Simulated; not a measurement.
# The cost of calculations on SnSiNH7O

SnSiNH7O (SMILES N[SiH2][SnH2][OH]) has 11 atoms, and is taken here as neutral and with spin multiplicity 1. A run at the CCSD(T)/def2-TZVPP level (252 basis functions) needed 3.8 min, on 4 threads of an Arm Neoverse V1. Every run below took under five minutes.

Neighbour distances include: Sn–Si 2.56 Å, Sn–O 1.99 Å, Si–N 1.71 Å, Sn–H 1.71 Å. Single points, computed with an electronic-structure code. Settings: core potential. Each run used 4 threads of an Arm Neoverse V1.

| Method | Basis | Energy (hartree) | Correlation energy (hartree) | HOMO–LUMO gap (eV) | Dipole (D) | Wall time | Notes |
| --- | --- | --- | --- | --- | --- | --- | --- |
| LDA | def2-TZVPP (252 functions) | −635.54672 | – | 4.25 | – | 1.4 s |  |
| revPBE-D4 | def2-TZVPP (252 functions) | −638.04232 | – | 4.42 | – | 2.2 s |  |
| B97M-V | def2-TZVPP (252 functions) | −637.97795 | – | 4.88 | – | 9.5 s |  |
| r²SCAN-D4 | def2-TZVPP (252 functions) | −638.06731 | – | 4.99 | 0.21 | 4.9 s | also forces |
| CAM-B3LYP-D4 | def2-TZVPP (252 functions) | −638.02984 | – | 8.84 | – | 3.8 s |  |
| HSE06-D4 | def2-TZVPP (252 functions) | −637.80681 | – | 5.77 | – | 3.6 s |  |
| PBE0-D4 | def2-TZVPP (252 functions) | −637.82244 | – | 6.54 | – | 3.2 s |  |
| B2PLYP | def2-TZVPP (252 functions) | −637.65346 | – | – | – | 6.0 s | 11 frozen orbitals |
| MP2 | def2-QZVPP (476 functions) | −636.97141 | −1.17967 | – | – | 21 s | 11 frozen orbitals |
| RPA@PBE | def2-TZVPP (252 functions) | −637.16625 | −1.45533 | – | – | 7.5 s | 11 frozen orbitals |
| CCSD(T) | def2-TZVPP (252 functions) | −636.75648 | −0.98276 | – | – | 3.8 min | 11 frozen orbitals |

On like hardware and at like settings, B2PLYP/def2-TZVPP took about 4.5 times as long as LDA/def2-TZVPP, RPA@PBE/def2-TZVPP about 5.6 times and CCSD(T)/def2-TZVPP about 170 times. No ratio to LDA/def2-TZVPP is drawn for r²SCAN-D4/def2-TZVPP or MP2/def2-QZVPP, since the runs differ in settings.

The CCSD(T)/def2-TZVPP run was launched with `dft run in.yaml --threads 4 --pin off --events-out ev --progress --plain --max-ram 10444MiB`.

Each time is the wall time of a single run on a host shared with other jobs, which makes it rough. The times of the program are those of a development build of December 2026. Unless noted, its times include a search for a lower state from other starts. Results belong to these settings; their convergence is not shown here.
